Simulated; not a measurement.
# Timings for Al2NH4O: HF and r²SCAN

Al2NH4O (SMILES [NH-][AlH][O][AlH2]) has 8 atoms, and is taken here with a charge of −1 and with spin multiplicity 1. A run at the r²SCAN-D4/def2-SVPD level (123 basis functions) took 1.2 s, on 2 threads of an Intel Xeon 6975P-C (Granite Rapids).

Neighbour distances: Al–O 1.63 to 1.82 Å, Al–N 1.72 Å, Al–H 1.56 to 1.60 Å, N–H 1.02 Å. Single points, computed with an electronic-structure code. Each run used 2 threads of an Intel Xeon 6975P-C (Granite Rapids).

| Method | Basis | Energy (hartree) | HOMO–LUMO gap (eV) | Wall time | Notes |
| --- | --- | --- | --- | --- | --- |
| r²SCAN-D4 | def2-SVPD (123 functions) | −616.98641 | 2.07 | 1.2 s | no search from other starts |
| HF | STO-3G (32 functions) | −607.75471 | – | 0.34 s |  |

No cost ratio is given, since the runs differ in settings. The highest filled level lies above zero in at least one run, where the extra charge is then held only by the finite basis.

The r²SCAN-D4/def2-SVPD run was launched with `dft run input.yaml --threads 2 --pin off --max-ram 4350MiB --events-out events.jsonl --progress --plain --runs-dir runs`.

Each time is the wall time of a single run on a shared host, where other jobs can slow it. The times of the program are those of a development build of December 2026. Unless noted, its times include a search for a lower state from other starts. The results hold for the settings shown, and need not be converged.
